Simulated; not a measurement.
# How long does HSE06 take for CaTiN2?

The system is a crystal of composition CaTiN2. A run at the HSE06 level (8 atoms, 6×6×6 k mesh) finished in 3.4 min, on one NVIDIA H100 GPU and 2 threads of an AMD EPYC 7R13 (Zen 3). Every run below took under ten minutes.

Cell: 8 atoms, space group R-3m, edges of 11.206 Å, angles of 16.1°, 11.80 Å³ per atom. Single points with forces, stress and bands on a path, run with an electronic-structure code. Settings: no spin polarisation.
- PBE (plane waves to 420 eV with PAW; 10×10×10 mesh): 11 s on 2 threads of an AMD EPYC 7R13 (Zen 3); no gap, pressure 2.4 GPa, largest force 0.184 eV/Å
- r²SCAN (plane waves to 500 eV with PAW; 10×10×10 mesh; also fields on a grid): 29 s on 2 threads of an AMD EPYC 7R13 (Zen 3); no gap, pressure 0.0 GPa, largest force 0.010 eV/Å
- HSE06 (plane waves to 420 eV with PAW; 6×6×6 mesh): 3.4 min on one NVIDIA H100 GPU and 2 threads of an AMD EPYC 7R13 (Zen 3); no gap, pressure −2.1 GPa, largest force 0.404 eV/Å

No ratio to PBE is drawn for r²SCAN or HSE06, since the runs differ in hardware or settings.

Starting cell: 4 atoms, space group R-3m, edges of 5.759 Å, angles of 31.6°, 11.65 Å³ per atom. Relaxations of cell and atoms, computed with an electronic-structure code. Further output: fields on a grid. Settings: an 8×8×8 k mesh; no spin polarisation. Each one ran with 2 threads of an Arm Neoverse N1.
- PBEsol (plane waves to 420 eV with PAW): 25 s; relaxed volume 11.28 Å³/atom, no gap
- r²SCAN (plane waves to 500 eV with PAW): 40 s; relaxed volume 11.51 Å³/atom, gap 0.26 eV

No cost ratio is given, since the runs differ in settings.

Starting cell: 4 atoms, space group R-3m, edges of 5.739 Å, angles of 31.6°, 11.51 Å³ per atom. Relaxation of cell and atoms, computed with an electronic-structure code. Settings: plane waves to 420 eV with PAW; a 6×6×6 k mesh; no spin polarisation. HSE06 took 6.1 min on 2 threads of an Arm Neoverse N1. Result: relaxed volume 11.41 Å³/atom, gap 0.84 eV.

The HSE06 (relaxation) run was launched with `dft run input.yaml --threads 2 --pin off --max-ram 2211MiB --backend cpu --events-out ev --progress --plain --runs-dir out`.

Times are wall-clock times, each measured once on a shared host, where other jobs can slow it. Other jobs may have used the GPU too. The program was a development build of December 2026, and later builds may differ in speed. Gaps are read on the k mesh, which can miss the band edges. The results hold for the settings shown, and need not be converged.
